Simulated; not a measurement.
Timings for BSi3H9O: HF and r²SCAN

BSi3H9O (SMILES B[SiH2][SiH2][SiH2]O) has 14 atoms, and is taken here as neutral and with spin multiplicity 1. A run at the r²SCAN-D4/def2-SVP level (127 basis functions) needed 1.3 s, on 2 threads of an Intel Xeon 6975P-C (Granite Rapids). Every run below took under ten seconds.

Neighbour distances include: Si–Si 2.31 to 2.35 Å, Si–O 1.63 Å, B–Si 1.93 Å, Si–H 1.46 to 1.48 Å. Single points, computed with an electronic-structure code. Each run used 2 threads of an Intel Xeon 6975P-C (Granite Rapids).

Method     Basis                     Energy (hartree)  HOMO–LUMO gap (eV)  Wall time  Notes
r²SCAN-D4  def2-SVP (127 functions)  −973.45120        3.64                1.3 s      no search from other starts
HF         STO-3G (46 functions)     −960.26517        –                   0.16 s

No ratio is drawn from the two times, since the runs differ in settings.

The r²SCAN-D4/def2-SVP run was launched with:
    dft run input.yaml --threads 2 --pin off --max-ram 5220MiB --events-out events.jsonl --progress --plain --runs-dir runs

Times are wall-clock times, each measured once on a host shared with other jobs, which makes it rough. The program was a development build of December 2026, and later builds may differ in speed. Unless noted, its times include a search for a lower state from other starts. Results belong to these settings; their convergence is not shown here.
